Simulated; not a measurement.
# What PBE and RPA@PBE cost for Li10

Li10 has 10 atoms, and is taken here with a charge of −1 and with spin multiplicity 2. A run at the RPA@PBE/def2-TZVPD level (170 basis functions) needed 9.0 s, on 4 threads of an Arm Neoverse V1, building on an earlier run. Every run below took under a minute.

Neighbour distances: Li–Li 2.87 to 3.16 Å. Single points, run with an electronic-structure code. Settings: def2-TZVPD (170 functions); unrestricted; no search from other starts; started from an earlier run. Each run used 4 threads of an Arm Neoverse V1.

| Method | Energy (hartree) | Correlation energy (hartree) | Wall time | Notes |
| --- | --- | --- | --- | --- |
| PBE | −75.01455 | – | 4.7 s |  |
| B97M-V | −75.48136 | – | 21 s |  |
| r²SCAN | −75.17579 | – | 31 s |  |
| HF | −74.47558 | – | 7.5 s |  |
| B3LYP | −75.27471 | – | 8.5 s |  |
| HSE06 | −75.03956 | – | 10 s |  |
| r²SCANh | −75.17200 | – | 36 s |  |
| PBE-QIDH | −75.05579 | – | 39 s | no frozen orbitals |
| MP2 | −74.89624 | −0.42067 | 5.5 s | no frozen orbitals |
| RPA@PBE | −75.43372 | −1.00535 | 9.0 s | no frozen orbitals |

No ratio to PBE is drawn for the higher levels, because of a start from an earlier run. ⟨S²⟩ of the unrestricted determinant reaches 2.80, against 0.75 for a pure spin state.

The RPA@PBE run was launched with `dft run in.yaml --threads 4 --pin off --events-out ev --progress --plain --max-ram 3916MiB`.

Times are wall-clock times, each measured once on a shared host, where other jobs can slow it. The program was a development build of December 2026, and later builds may differ in speed. Results belong to these settings; their convergence is not shown here.
